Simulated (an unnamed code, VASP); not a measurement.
# Timings for RbBe2F5: PBE and PBE0

The system is a periodic cell of composition RbBe2F5. A run at the PBE0 level (8 atoms, 3×3×2 k mesh) took 67 min in VASP, with 1 MPI rank on an AMD EPYC 7R13 (Zen 3).

Starting cell: 8 atoms, space group P1, edges of 4.653, 4.686 and 6.175 Å, angles of 89°, 89.3° and 60.9°, 14.70 Å³ per atom. Relaxation of cell and atoms, run with the unnamed code. Further output: DOS, populations and fields on a grid. Settings: plane waves to 420 eV with PAW; a 5×5×3 shifted k mesh; no spin polarisation; started from an earlier run. Result: relaxed volume 15.45 Å³/atom, gap 7.22 eV.

Another cell: 8 atoms, space group P1, edges of 4.595, 4.627 and 6.097 Å, angles of 89°, 89.3° and 60.9°, 14.15 Å³ per atom. Single point with forces and stress, run with VASP 6.6.1. Settings: plane waves to 520 eV with PAW (Be, F, Rb_sv); a 3×3×2 k mesh; no spin polarisation. PBE0 took 67 min with 1 MPI rank on an AMD EPYC 7R13 (Zen 3). Result: gap 9.77 eV, pressure 13.1 GPa, largest force 1.838 eV/Å.

The forces show that the atoms are well away from equilibrium. The time of PBE0 includes a first step with PBE, which took 57 s.

Each step of the PBE0 run was launched with `mpirun -np 1 vasp_std > vasp.out`.

Times are wall-clock times, each measured once on a shared host, where other jobs can slow it. Gaps are read on the k mesh, which can miss the band edges. Results belong to these settings; their convergence is not shown here.
